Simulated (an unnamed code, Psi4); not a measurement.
# C2H8GaN at 2 levels of theory: results, times and hardware

C2H8GaN has 12 atoms, and is taken here with a charge of −1 and with spin multiplicity 2. A run at the PBE0/def2-TZVPD level (237 basis functions) finished in 9.9 s in the unnamed code, on 2 threads of an Arm Neoverse V1.

Neighbour distances: Ga–N 1.82 Å, Ga–C 1.97 Å, N–H 1.01 Å, C–H 1.10 Å. Single point, run with the unnamed code. Settings: def2-TZVPD (237 functions); unrestricted; no search from other starts. PBE0 took 9.9 s on 2 threads of an Arm Neoverse V1. Result: energy −2060.27487 hartree.

Another geometry was used too. Neighbour distances: Ga–N 1.84 Å, Ga–C 1.98 Å, N–H 1.02 Å, C–H 1.11 Å. Single point, computed with Psi4 1.11. Settings: def2-SVPD (162 functions); unrestricted; density fitting; PBE. Result: energy −2059.82339 hartree.

The highest filled level lies above zero in at least one run, where the extra charge is then held only by the finite basis.

The PBE0/def2-TZVPD run was launched with `dft run input.yaml --threads 2 --pin off --max-ram 5220MiB --events-out events.jsonl --progress --plain --runs-dir runs`.

Times are wall-clock times, each measured once on a host shared with other jobs, which makes it rough. The unnamed code was a development build of December 2026, and later builds may differ in speed. The results hold for the settings shown, and need not be converged.
